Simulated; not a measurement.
# NaF2 at 4 levels of theory: results, times and hardware

NaF2 has 3 atoms, and is taken here as neutral and with spin multiplicity 2. A run at the CCSD(T)/def2-TZVPPD level (115 basis functions) finished in 5.0 s, on 4 threads of an Intel Xeon 6975P-C (Granite Rapids), building on an earlier run. Every run below took under ten seconds.

Neighbour distances: Na–F 2.05 Å. Single points, computed with an electronic-structure code. Settings: unrestricted. Each run used 4 threads of an Intel Xeon 6975P-C (Granite Rapids).
- PBE-D4 (def2-TZVPD, 115 functions; no search from other starts; started from an earlier run): 1.6 s; energy −361.74720 hartree
- r²SCAN-D4 (def2-TZVPD, 115 functions; no search from other starts; started from an earlier run): 3.9 s; energy −361.92975 hartree
- PBE0-D4 (def2-TZVPD, 115 functions): 8.0 s; energy −361.73201 hartree
- CCSD(T) (def2-TZVPPD, 115 functions; 3 frozen orbitals; no search from other starts; started from an earlier run): 5.0 s; energy −361.44807 hartree, correlation energy −0.67290 hartree

No ratio to PBE-D4/def2-TZVPD is drawn for r²SCAN-D4/def2-TZVPD, PBE0-D4/def2-TZVPD or CCSD(T)/def2-TZVPPD, because of different settings or a start from an earlier run.

The CCSD(T)/def2-TZVPPD run was launched with `dft run in.yaml --threads 4 --pin off --events-out ev --progress --plain --max-ram 3916MiB`.

Each time is the wall time of a single run on a host shared with other jobs, which makes it rough. The program was a development build of December 2026, and later builds may differ in speed. Unless noted, its times include a search for a lower state from other starts. The results hold for the settings shown, and need not be converged.
